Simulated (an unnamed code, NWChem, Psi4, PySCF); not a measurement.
# How long does CCSD(T) take for C2H5F?

C2H5F (SMILES CCF) has 8 atoms, and is taken here as neutral and with spin multiplicity 1. A run at the CCSD(T)/aug-cc-pVDZ level (114 basis functions) finished in 23 s in the unnamed code, on 1 thread of an Intel Xeon Platinum 8375C (Ice Lake).

Neighbour distances: C–F 1.39 Å, C–C 1.50 Å, C–H 1.09 Å. Single points, run with the unnamed code.

| Method | Basis | Energy (hartree) | Correlation energy (hartree) | HOMO–LUMO gap (eV) | Wall time | Hardware | Notes |
| --- | --- | --- | --- | --- | --- | --- | --- |
| BLYP | aug-cc-pVDZ (114 functions) | −179.01932 | – | 7.12 | 6.6 s | 1 thread, Intel Xeon Platinum 8375C (Ice Lake) |  |
| PBE | aug-cc-pVDZ (114 functions) | −178.87013 | – | 7.22 | 5.7 s | 1 thread, Intel Xeon Platinum 8375C (Ice Lake) |  |
| r²SCAN | aug-cc-pVDZ (114 functions) | −178.98589 | – | 8.36 | 9.0 s | 1 thread, Intel Xeon Platinum 8375C (Ice Lake) |  |
| HF | aug-cc-pVDZ (114 functions) | −178.10367 | – | 14.41 | 3.3 s | 1 thread, Intel Xeon Platinum 8375C (Ice Lake) |  |
| HSE06 | aug-cc-pVDZ (114 functions) | −178.87834 | – | 8.72 | 6.6 s | 1 thread, Intel Xeon Platinum 8375C (Ice Lake) |  |
| PBE0 | aug-cc-pVDZ (114 functions) | −178.88726 | – | 9.38 | 6.3 s | 1 thread, Intel Xeon Platinum 8375C (Ice Lake) |  |
| ωB97M-V | aug-cc-pVDZ (114 functions) | −179.00161 | – | 12.25 | 32 s | 1 thread, Intel Xeon Platinum 8375C (Ice Lake) |  |
| PBE-QIDH | aug-cc-pVDZ (114 functions) | −178.83071 | – | – | 8.4 s | 1 thread, Intel Xeon Platinum 8375C (Ice Lake) | 3 frozen orbitals |
| MP2 | aug-cc-pVDZ (114 functions) | −178.60904 | −0.50537 | – | 3.6 s | 1 thread, Intel Xeon Platinum 8375C (Ice Lake) | 3 frozen orbitals |
| RPA@PBE | aug-cc-pVDZ (114 functions) | −178.88928 | −0.81304 | – | 10 s | 1 thread, Intel Xeon Platinum 8375C (Ice Lake) | 3 frozen orbitals |
| FIC-NEVPT4(SD)(10,6) | def2-SVP (67 functions) | −178.45690 | – | – | 6.3 s | 1 thread, Arm Neoverse V1 |  |
| CCSD(T) | aug-cc-pVDZ (114 functions) | −178.65730 | −0.55362 | – | 23 s | 1 thread, Intel Xeon Platinum 8375C (Ice Lake) | 3 frozen orbitals |
| CCSDTQ | ANO-RCC-MB (20 functions) | −178.21614 | −0.14951 | – | 28 s | 1 thread, Arm Neoverse N1 | 3 frozen orbitals; low accuracy setting |

At the same numerical settings on the same kind of machine, PBE-QIDH/aug-cc-pVDZ took about 1.5 times as long as PBE/aug-cc-pVDZ, MP2/aug-cc-pVDZ about 0.63 times and RPA@PBE/aug-cc-pVDZ about 1.8 times. A ratio under one can come from fewer iterations or a quieter host. No ratio to PBE/aug-cc-pVDZ is drawn for FIC-NEVPT4(SD)(10,6)/def2-SVP, CCSD(T)/aug-cc-pVDZ or CCSDTQ/ANO-RCC-MB, since the runs differ in hardware or settings. MP2/aug-cc-pVDZ gives 91 % of the correlation energy of CCSD(T)/aug-cc-pVDZ.

The geometry is the same as above. Single points, run with Psi4 1.11. Settings: aug-cc-pVDZ (114 functions).

| Method | Energy (hartree) | Correlation energy (hartree) | HOMO–LUMO gap (eV) | Dipole (D) | Hardware | Notes |
| --- | --- | --- | --- | --- | --- | --- |
| PBE | −178.87013 | – | 7.22 | 1.83 | 1 thread, AMD EPYC 7R43 (Zen 3) |  |
| r²SCAN | −178.98589 | – | 8.36 | 1.88 | 1 thread, Intel Xeon Platinum 8488C (Sapphire Rapids) | also forces |
| HF | −178.10367 | – | 14.41 | 2.12 | 1 thread, Intel Xeon Platinum 8259CL (Cascade Lake) | also forces |
| HSE06 | −178.90217 | – | 8.73 | 1.92 | 1 thread, Intel Xeon 6975P-C (Granite Rapids) | also forces |
| DSD-PBEP86 | −178.75114 | – | – | – | 1 thread, Intel Xeon Platinum 8488C (Sapphire Rapids) | 3 frozen orbitals; density fitting for correlation |
| MP2 | −178.60904 | −0.50537 | – | – | 1 thread, Intel Xeon Platinum 8259CL (Cascade Lake) | 3 frozen orbitals |
| MP3 | −178.63560 | −0.53193 | – | – | 1 thread, Intel Xeon Platinum 8488C (Sapphire Rapids) | 3 frozen orbitals |
| CCSD(T) | −178.65730 | −0.55362 | – | – | 1 thread, Intel Xeon Platinum 8259CL (Cascade Lake) | 3 frozen orbitals |

No ratio to PBE is drawn for the higher levels, since the runs differ in hardware and settings. MP2 gives 91 % of the correlation energy of CCSD(T).

The geometry is the same as above. Single points, run with PySCF 2.14.0. Settings: aug-cc-pVDZ (114 functions).

| Method | Energy (hartree) | Correlation energy (hartree) | HOMO–LUMO gap (eV) | Dipole (D) | Hardware | Notes |
| --- | --- | --- | --- | --- | --- | --- |
| PBE | −178.87013 | – | 7.22 | 1.83 | 1 thread, Intel Xeon at 2.5 GHz (Skylake/Cascade Lake) |  |
| r²SCAN | −178.98588 | – | 8.36 | 1.88 | 1 thread, Intel Xeon at 2.5 GHz (Skylake/Cascade Lake) |  |
| PBE0 | −178.88726 | – | 9.38 | 1.92 | 1 thread, Intel Xeon at 2.5 GHz (Skylake/Cascade Lake) |  |
| B2PLYP | −178.91896 | – | – | – | 1 thread, Arm Neoverse V2 | 3 frozen orbitals |
| CCSD(T) | −178.65730 | −0.55362 | – | – | 1 thread, Intel Xeon at 2.5 GHz (Skylake/Cascade Lake) | 3 frozen orbitals |

No ratio to PBE is drawn for the higher levels, because of different hardware or possibly different loads on the hosts. A busy host probably lengthened the runs of PBE and r²SCAN.

The geometry is the same as above. Single points, run with NWChem 7.3.0. Settings: aug-cc-pVDZ (114 functions).

| Method | Energy (hartree) | Correlation energy (hartree) | HOMO–LUMO gap (eV) | Dipole (D) | Hardware | Notes |
| --- | --- | --- | --- | --- | --- | --- |
| PBE | −178.87013 | – | 7.22 | 1.83 | 1 thread, AMD EPYC 9R45 (Zen 5) | also forces |
| r²SCAN | −178.98588 | – | 8.36 | 1.88 | 1 thread, Intel Xeon Platinum 8259CL (Cascade Lake) | also forces |
| HF | −178.10367 | – | – | 2.12 | 1 thread, Intel Xeon Platinum 8259CL (Cascade Lake) | also forces |
| PBE0 | −178.88726 | – | 9.38 | 1.92 | 1 thread, Intel Xeon Platinum 8259CL (Cascade Lake) | also forces |
| B2PLYP | −178.91897 | – | – | – | 1 thread, Intel Xeon Platinum 8488C (Sapphire Rapids) | 3 frozen orbitals |
| MP2 | −178.60904 | −0.50537 | – | – | 1 thread, Intel Xeon 6975P-C (Granite Rapids) | 3 frozen orbitals; also forces |
| CCSD(T) | −178.65730 | −0.55362 | – | – | 1 thread, Intel Xeon Platinum 8488C (Sapphire Rapids) | 3 frozen orbitals |

MP2 gives 91 % of the correlation energy of CCSD(T).

The CCSD(T)/aug-cc-pVDZ (unnamed code) run was launched with `dft run molecule.yaml --threads 1 --pin off --max-ram 3480MiB --events-out events.jsonl --progress --plain --runs-dir runs`.

Each time is the wall time of a single run on a host shared with other jobs, which makes it rough. The unnamed code was a development build of December 2026, and later builds may differ in speed. Unless noted, its times include a search for a lower state from other starts. The results hold for the settings shown, and need not be converged.
